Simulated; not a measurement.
# How long does CCSD(T) take for HfSiH4OCl4?

HfSiH4OCl4 has 11 atoms, and is taken here as neutral and with spin multiplicity 1. A run at the CCSD(T)/def2-TZVP level (254 basis functions) took 5.1 min, on 8 threads of an Intel Xeon Platinum 8375C (Ice Lake). Every run below took under ten minutes.

Neighbour distances include: Hf–Cl 2.34 to 2.78 Å, Hf–Si 3.53 Å, Hf–O 2.03 Å, Si–O 1.70 Å. The geometry comes from a search for a transition state. Single points, computed with an electronic-structure code. Settings: core potential. Each one ran with 8 threads of an Intel Xeon Platinum 8375C (Ice Lake).

| Method | Basis | Energy (hartree) | Dipole (D) | Wall time | Notes |
| --- | --- | --- | --- | --- | --- |
| LDA | def2-TZVPP | −2248.63235 | 2.88 | 3.7 s | also forces |
| PBE-D4 | def2-TZVPP | −2255.45076 | 2.82 | 4.8 s | also forces |
| B97M-V | def2-TZVPP | −2255.84752 | 2.78 | 15 s | also forces |
| r²SCAN-D4 | def2-TZVPP | −2256.25749 | 2.92 | 8.2 s | also forces |
| B3LYP-D4 | def2-TZVPP | −2256.52714 | 2.93 | 11 s | also forces |
| PBE0-D4 | def2-TZVPP | −2255.59323 | 2.97 | 11 s | also forces |
| ωB97M-V | def2-TZVPP | −2256.19116 | 2.97 | 19 s | also forces |
| B2PLYP | def2-TZVPP | −2255.61830 | – | 13 s |  |
| MP2 | def2-TZVPP | −2253.53719 | – | 8.4 s |  |
| CCSD(T) | def2-TZVP (254 functions) | −2253.60385 | – | 5.1 min |  |

On like hardware and at like settings, r²SCAN-D4/def2-TZVPP took about 1.7 times as long as PBE-D4/def2-TZVPP, and ωB97M-V/def2-TZVPP about 3.9 times. No ratio to PBE-D4/def2-TZVPP is drawn for B2PLYP/def2-TZVPP, MP2/def2-TZVPP or CCSD(T)/def2-TZVP, since the runs differ in settings.

The CCSD(T)/def2-TZVP run was launched with `dft run input.yaml --threads 8 --pin off --max-ram 18432MiB --backend cpu --events-out ev --progress --plain --runs-dir out`.

Times are wall-clock times, each measured once on a shared host, where other jobs can slow it. The program was a development build of December 2026, and later builds may differ in speed. Unless noted, its times include a search for a lower state from other starts. Results belong to these settings; their convergence is not shown here.
